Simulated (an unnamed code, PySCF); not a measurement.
# C5H8O2: results and run times by method

C5H8O2 (SMILES C=CCOC(C)=O) has 15 atoms, and is taken here as neutral and with spin multiplicity 1. A run at the CCSD(T)/def2-TZVPP level (329 basis functions) needed 9.0 s in the unnamed code, on one NVIDIA H100 GPU and 2 threads of an AMD EPYC 7R13 (Zen 3).

Neighbour distances: C–O 1.20 to 1.44 Å, C–C 1.32 to 1.50 Å, C–H 1.08 to 1.09 Å. Single points, computed with the unnamed code. Hardware for each run: one NVIDIA H100 GPU and 2 threads of an AMD EPYC 7R13 (Zen 3).

| Method | Basis | Energy (hartree) | Correlation energy (hartree) | HOMO–LUMO gap (eV) | Dipole (D) | Wall time | Notes |
| --- | --- | --- | --- | --- | --- | --- | --- |
| PBE-D4 | def2-TZVPP (329 functions) | −345.51290 | – | 5.12 | 1.74 | 3.9 s | also forces |
| r²SCAN-D4 | def2-TZVPP (329 functions) | −345.73265 | – | 5.69 | 1.80 | 2.9 s | also forces |
| PBE0-D4 | def2-TZVPP (329 functions) | −345.53105 | – | 7.72 | – | 2.1 s |  |
| ωB97M-V | def2-TZVPP (329 functions) | −345.78629 | – | 12.11 | 1.80 | 5.5 s | also forces |
| ωB97X-V | def2-TZVPP (329 functions) | −345.81594 | – | 12.36 | – | 3.5 s |  |
| B2PLYP | def2-TZVPP (329 functions) | −345.64682 | – | – | – | 3.6 s | 7 frozen orbitals |
| MP2 | def2-QZVPP (639 functions) | −345.24207 | −1.37036 | – | – | 4.2 s | 7 frozen orbitals |
| CCSD(T) | def2-TZVPP (329 functions) | −345.23493 | −1.37881 | – | – | 9.0 s | 7 frozen orbitals |

No ratio to PBE-D4/def2-TZVPP is drawn for the higher levels, because of different settings or a GPU on a shared host.

Neighbour distances: C–O 1.20 to 1.44 Å, C–C 1.32 to 1.50 Å, C–H 1.08 to 1.09 Å. NMR calculations, computed with PySCF 2.14.0 (with in-house routines). Settings: pcSseg-2 (364 functions); density fitting. Each one ran with 1 thread of an Arm Neoverse V2.

| Method | Mean C shielding (ppm) | Mean H shielding (ppm) | HOMO–LUMO gap (eV) |
| --- | --- | --- | --- |
| KT3 | 80.7 | 27.61 | 5.24 |
| ωB97X-D | 75.4 | 27.53 | 11.31 |

The CCSD(T)/def2-TZVPP run was launched with `dft run in.yaml --threads 2 --pin off --events-out ev --progress --plain --max-ram 22528MiB --backend cuda --devices 0, --max-vram 18GiB`.

Each time is the wall time of a single run on a host shared with other jobs, which makes it rough. Other jobs may have used the GPU too. The unnamed code was a development build of December 2026, and later builds may differ in speed. Unless noted, its times include a search for a lower state from other starts. Results belong to these settings; their convergence is not shown here.
